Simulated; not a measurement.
# The cost of calculations on Ga12As12H32

Ga12As12H32 has 56 atoms, and is taken here with a charge of +1 and with spin multiplicity 2. A run at the PBE0-D4/def2-SVP level (928 basis functions) finished in 31 s, on one NVIDIA H100 GPU and 11 threads of an AMD EPYC 7R13 (Zen 3). Every run below took under a minute.

Neighbour distances: Ga–As 2.43 to 2.55 Å, As–H 1.53 Å, Ga–H 1.57 to 1.59 Å. Single points, run with an electronic-structure code. Settings: def2-SVP (928 functions); unrestricted; no search from other starts; density fitting. Hardware for each run: one NVIDIA H100 GPU and 11 threads of an AMD EPYC 7R13 (Zen 3).

| Method | Energy (hartree) | Wall time | Notes |
| --- | --- | --- | --- |
| PBE-D4 | −49934.64484 | 12 s | started from an earlier run |
| PBE0-D4 | −49935.94966 | 31 s |  |
| r²SCANh-D4 | −49941.85025 | 39 s | started from an earlier run |

No ratio to PBE-D4 is drawn for PBE0-D4 or r²SCANh-D4, because of different settings or a start from an earlier run.

The PBE0-D4 run was launched with `dft run in.yaml --threads 11 --pin off --events-out ev --progress --plain --max-ram 110592MiB --backend cuda --devices 0, --max-vram 75GiB`.

Times are wall-clock times, each measured once on a shared host, where other jobs can slow it. The program was a development build of December 2026, and later builds may differ in speed. The results hold for the settings shown, and need not be converged.
